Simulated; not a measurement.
# CH7BNSSb at 2 levels of theory: results, times and hardware

CH7BNSSb (SMILES BS[CH](N)[SbH2]) has 12 atoms, and is taken here as neutral and with spin multiplicity 1. A geometry optimisation at the PBE0-D4/def2-SVP level (121 basis functions) finished in 99 s, on 2 threads of an Arm Neoverse V1.

Neighbour distances at the start include: C–Sb 2.21 Å, C–S 1.84 Å, B–S 1.86 Å, C–N 1.39 Å. Geometry optimisations, computed with an electronic-structure code. Settings: def2-SVP (121 functions); core potential.

| Method | Energy (hartree) | Dipole (D) | Wall time | Hardware |
| --- | --- | --- | --- | --- |
| PBE0-D4 | −759.84534 | 2.27 | 99 s | 2 threads, Arm Neoverse V1 |
| r²SCANh-D4 | −760.09209 | 2.29 | 78 s | 2 threads, Intel Xeon 6975P-C (Granite Rapids) |

No ratio is drawn from the two times, since the runs differ in hardware.

The PBE0-D4 run was launched with `dft run input.yaml --threads 2 --pin off --max-ram 3072MiB --backend cpu --events-out ev --progress --plain --runs-dir out`.

Each time is the wall time of a single run on a shared host, where other jobs can slow it. The times of the program are those of a development build of December 2026. Unless noted, its times include a search for a lower state from other starts. Results belong to these settings; their convergence is not shown here.
